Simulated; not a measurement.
# Timings for CuAlSeS: PBE, HSE06 and more

The system is a crystal of composition CuAlSeS. A run at the HSE06 level (8 atoms, 4×4×4 k mesh) needed 2.8 min, on 4 threads of an Arm Neoverse V2.

Cell: 8 atoms, space group I2_12_12_1, edges of 6.617 Å, angles of 131.4°, 131.5° and 71.1°, 19.92 Å³ per atom. Single points with forces, stress and bands on a path, run with an electronic-structure code. Settings: no spin polarisation. Each run used 4 threads of an Arm Neoverse V2.
- PBE (plane waves to 420 eV with PAW; 6×6×6 mesh): 19 s; gap 1.36 eV, pressure 2.0 GPa, largest force 0.122 eV/Å
- r²SCAN (plane waves to 500 eV with PAW; 6×6×6 mesh): 21 s; gap 1.82 eV, pressure 0.0 GPa, largest force 0.004 eV/Å
- HSE06 (plane waves to 420 eV with PAW; 4×4×4 mesh): 2.8 min; gap 2.63 eV, pressure 1.0 GPa, largest force 0.260 eV/Å
- PBE0 (plane waves to 420 eV with PAW; 4×4×4 mesh): 2.8 min; gap 3.31 eV, pressure 0.9 GPa, largest force 0.265 eV/Å

No ratio to PBE is drawn for r²SCAN, HSE06 or PBE0, since the runs differ in settings.

Starting cell: 8 atoms, space group I2_12_12_1, edges of 6.675 Å, angles of 131.4°, 131.5° and 71.1°, 20.43 Å³ per atom. Relaxation of cell and atoms, computed with an electronic-structure code. Further output: fields on a grid. Settings: plane waves to 500 eV with PAW; a 6×6×6 k mesh; no spin polarisation. r²SCAN took 82 s on 4 threads of an Arm Neoverse V2. Result: relaxed volume 19.92 Å³/atom, gap 1.82 eV.

The HSE06 run was launched with `dft run input.yaml --threads 4 --pin off --max-ram 5529MiB --backend cpu --events-out ev --progress --plain --runs-dir out`.

Times are wall-clock times, each measured once on a host shared with other jobs, which makes it rough. The program was a development build of December 2026, and later builds may differ in speed. Gaps are read on the k mesh, which can miss the band edges. The results hold for the settings shown, and need not be converged.
